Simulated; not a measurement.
The cost of calculations on C2H6AlO

C2H6AlO (SMILES CC[O][AlH+]) has 10 atoms, and is taken here with a charge of +1 and with spin multiplicity 1. A run at the r²SCAN-D4/def2-SVP level (90 basis functions) needed 2.5 s, on 1 thread of an Arm Neoverse V2.

Neighbour distances include: Al–O 1.60 Å, C–O 1.46 Å, C–C 1.51 Å, Al–H 1.51 Å. Single points, run with an electronic-structure code. Hardware for each run: 1 thread of an Arm Neoverse V2.

Method     Basis                    Energy (hartree)  Wall time  Notes
r²SCAN-D4  def2-SVP (90 functions)  −396.90729        2.5 s      no search from other starts
HF         STO-3G (30 functions)    −391.02398        0.14 s

No cost ratio is given, since the runs differ in settings.

The r²SCAN-D4/def2-SVP run was launched with:
    dft run input.yaml --threads 1 --pin off --max-ram 2610MiB --events-out events.jsonl --progress --plain --runs-dir runs

Each time is the wall time of a single run on a shared host, where other jobs can slow it. The program was a development build of December 2026, and later builds may differ in speed. Unless noted, its times include a search for a lower state from other starts. The results hold for the settings shown, and need not be converged.
